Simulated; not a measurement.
# What r²SCAN and CCSD(T) cost for Si3H6Br2

Si3H6Br2 (SMILES [SiH3][Si]([SiH3])(Br)Br) has 11 atoms, and is taken here as neutral and with spin multiplicity 1. A run at the CCSD(T)/def2-SVP level (148 basis functions) finished in 78 s, on 2 threads of an Intel Xeon at 2.5 GHz (Skylake/Cascade Lake).

Neighbour distances: Si–Br 2.26 Å, Si–Si 2.35 Å, Si–H 1.49 Å. Single points, computed with an electronic-structure code. Each one ran with 2 threads of an Intel Xeon at 2.5 GHz (Skylake/Cascade Lake).
- MP2 (def2-TZVPP, 306 functions; 33 frozen orbitals): 41 s; energy −6016.17364 hartree, correlation energy −0.92044 hartree
- CCSD(T) (def2-SVP, 148 functions; 33 frozen orbitals): 78 s; energy −6015.14438 hartree, correlation energy −0.83413 hartree

No ratio is drawn from the two times, since the runs differ in settings.

Another geometry was used too. Neighbour distances: Si–Br 2.28 Å, Si–Si 2.34 Å, Si–H 1.46 Å. Single point, computed with an electronic-structure code. Settings: def2-SVP (148 functions); no search from other starts. r²SCAN-D4 took 7.2 s on 2 threads of an Intel Xeon at 2.5 GHz (Skylake/Cascade Lake). Result: energy −6019.49086 hartree, HOMO–LUMO gap 5.06 eV.

The CCSD(T)/def2-SVP run was launched with `dft run input.yaml --threads 2 --pin off --max-ram 5220MiB --events-out events.jsonl --progress --plain --runs-dir runs`.

Times are wall-clock times, each measured once on a shared host, where other jobs can slow it. The program was a development build of December 2026, and later builds may differ in speed. Unless noted, its times include a search for a lower state from other starts. Results belong to these settings; their convergence is not shown here.
